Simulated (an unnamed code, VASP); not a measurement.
# Timings for B16N16O: PBE, HSE06 and more

The system is a supercell of composition B16N16O. A run at the HSE06 level (33 atoms, 1×1×1 shifted k mesh) needed 12 s in the unnamed code, on 8 threads of an Arm Neoverse N1.

Cell: 33 atoms, edges of 6.277 Å, angles of 109.5°, 5.77 Å³ per atom. Single points with forces, computed with the unnamed code. Settings: no spin polarisation. Each run used 8 threads of an Arm Neoverse N1.

| Method | Basis | k mesh | Gap (eV) | Largest force (eV/Å) | Wall time |
| --- | --- | --- | --- | --- | --- |
| LDA | PAW (an earlier set), 420 eV | 1×1×1 shifted | 3.02 | 0.172 | 1.4 s |
| PBE | PAW (an earlier set), 420 eV | 2×2×2 shifted | 2.62 | 0.273 | 2.9 s |
| r²SCAN | PAW (an earlier set), 500 eV | 1×1×1 shifted | 3.68 | 0.469 | 2.9 s |
| HSE06 | PAW (an earlier set), 420 eV | 1×1×1 shifted | 4.46 | 0.545 | 12 s |

On like hardware and at like settings, HSE06 took about 9.1 times as long as LDA. No ratio to LDA is drawn for r²SCAN, since the runs differ in settings. The gap is 1.44 eV wider with HSE06 than with LDA. At one k point in this cell, the results of HSE06 may be off.

Cell: 33 atoms, edges of 6.277 Å, angles of 109.5°, 5.77 Å³ per atom. Its atoms' positions may differ from those above. Single points with forces, stress and fields on a grid, run with VASP 6.6.1. Settings: no spin polarisation.

| Method | Basis | k mesh | Gap (eV) | Pressure (GPa) | Largest force (eV/Å) | Notes |
| --- | --- | --- | --- | --- | --- | --- |
| PBE | PAW (B, N, O), 520 eV | 2×2×2 shifted | 2.95 | 21.1 | 0.423 |  |
| r²SCAN | PAW (B, N, O), 580 eV | 1×1×1 shifted | 5.46 | 17.5 | 0.213 |  |
| HSE06 | PAW (B, N, O), 520 eV | 1×1×1 shifted | 6.65 | 11.5 | 0.305 | PRECFOCK = Fast |

The HSE06 (unnamed code) run was launched with `dft run input.yaml --threads 8 --pin off --max-ram 19783MiB --backend cpu --events-out ev --progress --plain --runs-dir out`.

Times are wall-clock times, each measured once on a host shared with other jobs, which makes it rough. The times of the unnamed code are those of a development build of December 2026. Gaps lie between the cell's highest filled and lowest empty level on the k mesh. The 1×1×1 mesh is coarse, and a denser one would cost more. Results belong to these settings; their convergence is not shown here.
